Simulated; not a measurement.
The cost of calculations on SnHSeCl3

SnHSeCl3 (SMILES [Cl][Sn]([Cl])([Cl])[SeH]) has 6 atoms, and is taken here as neutral and with spin multiplicity 1. A run at the CCSD(T)/def2-TZVPP level (238 basis functions) finished in 4.2 min, on 4 threads of an Arm Neoverse V2. Every run below took under five minutes.

Neighbour distances: Sn–Se 2.49 Å, Sn–Cl 2.30 Å, Se–H 1.47 Å. Single points, run with an electronic-structure code. Settings: core potential. Each run used 4 threads of an Arm Neoverse V2.

Method     Basis                       Energy (hartree)  Correlation energy (hartree)  HOMO–LUMO gap (eV)  Dipole (D)  Wall time  Notes
LDA        def2-TZVPP (238 functions)  −3989.05857       –                             2.93                –           1.4 s
BLYP-D4    def2-TZVPP (238 functions)  −3997.26298       –                             2.98                –           2.4 s
B97M-V     def2-TZVPP (238 functions)  −3996.48226       –                             3.75                –           9.0 s
r²SCAN-D4  def2-TZVPP (238 functions)  −3997.25883       –                             3.53                2.07        6.0 s      also forces
BHLYP-D4   def2-TZVPP (238 functions)  −3997.20536       –                             7.09                –           5.5 s
HSE06-D4   def2-TZVPP (238 functions)  −3996.53084       –                             4.36                –           5.5 s
PBE0-D4    def2-TZVPP (238 functions)  −3996.55232       –                             5.12                –           5.0 s
PBE-QIDH   def2-TZVPP (238 functions)  −3995.78211       –                             –                   –           7.5 s      28 frozen orbitals
MP2        def2-QZVPP (411 functions)  −3994.30995       −1.72325                      –                   –           17 s       28 frozen orbitals
RPA@PBE    def2-TZVPP (238 functions)  −3994.17489       −1.75512                      –                   –           5.5 s      28 frozen orbitals
CCSD(T)    def2-TZVPP (238 functions)  −3993.73100       −1.23315                      –                   –           4.2 min    28 frozen orbitals

On like hardware and at like settings, PBE-QIDH/def2-TZVPP took about 5.2 times as long as LDA/def2-TZVPP, RPA@PBE/def2-TZVPP about 3.8 times and CCSD(T)/def2-TZVPP about 170 times. No ratio to LDA/def2-TZVPP is drawn for r²SCAN-D4/def2-TZVPP or MP2/def2-QZVPP, since the runs differ in settings.

The CCSD(T)/def2-TZVPP run was launched with:
    dft run in.yaml --threads 4 --pin off --events-out ev --progress --plain --max-ram 11315MiB

Times are wall-clock times, each measured once on a shared host, where other jobs can slow it. The program was a development build of December 2026, and later builds may differ in speed. Unless noted, its times include a search for a lower state from other starts. Results belong to these settings; their convergence is not shown here.
